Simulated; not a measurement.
# Timings for Sn2O2: PBE, CCSD(T) and more

Sn2O2 has 4 atoms, and is taken here with a charge of −1 and with spin multiplicity 4, which need not be its ground state. A run at the CCSD(T)/def2-SVPD level (110 basis functions) finished in 21 s, on 4 threads of an Arm Neoverse V2, building on an earlier run. Every run below took under a minute.

Neighbour distances: Sn–Sn 3.02 Å, Sn–O 2.09 Å. Single points, run with an electronic-structure code. Settings: unrestricted; no search from other starts. Each one ran with 4 threads of an Arm Neoverse V2.

| Method | Basis | Energy (hartree) | Correlation energy (hartree) | Wall time | Notes |
| --- | --- | --- | --- | --- | --- |
| PBE-D4 | def2-TZVPD (192 functions) | −579.02406 | – | 3.2 s | core potential; started from an earlier run |
| B97M-V | def2-TZVPD (192 functions) | −579.10936 | – | 12 s | core potential; started from an earlier run |
| r²SCAN-D4 | def2-TZVPD (192 functions) | −579.26007 | – | 8.0 s | core potential; started from an earlier run |
| HF | STO-3G (64 functions) | −12074.08107 | – | 1.1 s |  |
| B3LYP-D4 | def2-TZVPD (192 functions) | −579.31431 | – | 5.5 s | core potential; started from an earlier run |
| PBE0-D4 | def2-TZVPD (192 functions) | −579.01302 | – | 5.5 s | core potential; started from an earlier run |
| MP2 | def2-TZVPD (192 functions) | −577.58840 | −1.07850 | 9.5 s | 10 frozen orbitals; core potential; started from an earlier run |
| CCSD(T) | def2-SVPD (110 functions) | −576.94802 | −0.63480 | 21 s | 10 frozen orbitals; core potential; started from an earlier run |

No ratio to PBE-D4/def2-TZVPD is drawn for the higher levels, because of different settings or a start from an earlier run. The highest filled level lies above zero in at least one run, where the extra charge is then held only by the finite basis.

The CCSD(T)/def2-SVPD run was launched with `dft run in.yaml --threads 4 --pin off --events-out ev --progress --plain --max-ram 4787MiB`.

Times are wall-clock times, each measured once on a host shared with other jobs, which makes it rough. The times of the program are those of a development build of December 2026. The results hold for the settings shown, and need not be converged.
